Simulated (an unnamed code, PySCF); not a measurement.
# C2H8BFS at 6 levels of theory: results, times and hardware

C2H8BFS (SMILES C[S+](C)[BH2-]F) has 13 atoms, and is taken here as neutral and with spin multiplicity 1. A run at the CCSD(T)/3-21G level (65 basis functions) needed 11 s in PySCF, on 1 thread of an Arm Neoverse V2.

Neighbour distances include: C–S 1.82 Å, B–S 2.09 Å, B–F 1.36 Å, C–H 1.08 to 1.09 Å. Single points, run with PySCF 2.14.0. Each run used 1 thread of an Arm Neoverse V2.
- HF (def2-SVP, 114 functions; also forces): 11 s; energy −601.79465 hartree, HOMO–LUMO gap 15.04 eV, dipole 5.21 D
- B3LYP (6-31G*, 95 functions; Cartesian functions; also forces): 45 s; energy −603.95046 hartree, HOMO–LUMO gap 7.52 eV, dipole 4.82 D
- PBE0 (def2-SVP, 114 functions; also forces): 53 s; energy −603.29567 hartree, HOMO–LUMO gap 8.08 eV, dipole 5.01 D
- B2PLYP (6-31G**, 114 functions; 9 frozen orbitals): 36 s; energy −603.57416 hartree
- CCSD(T) (3-21G, 65 functions; 9 frozen orbitals): 11 s; energy −599.47165 hartree, correlation energy −0.48058 hartree

At the same numerical settings on the same kind of machine, PBE0/def2-SVP took about 5.1 times as long as HF/def2-SVP. No ratio to HF/def2-SVP is drawn for B3LYP/6-31G*, B2PLYP/6-31G** or CCSD(T)/3-21G, since the runs differ in settings.

The geometry is the same as above. Single point with forces, computed with the unnamed code. Settings: def2-QZVPD (598 functions), PBE. Result: energy −603.64760 hartree, HOMO–LUMO gap 5.18 eV, dipole 4.82 D.

The CCSD(T)/3-21G run was launched with `OMP_NUM_THREADS=1 python input.py`.

Each time is the wall time of a single run on a shared host, where other jobs can slow it. Results belong to these settings; their convergence is not shown here.
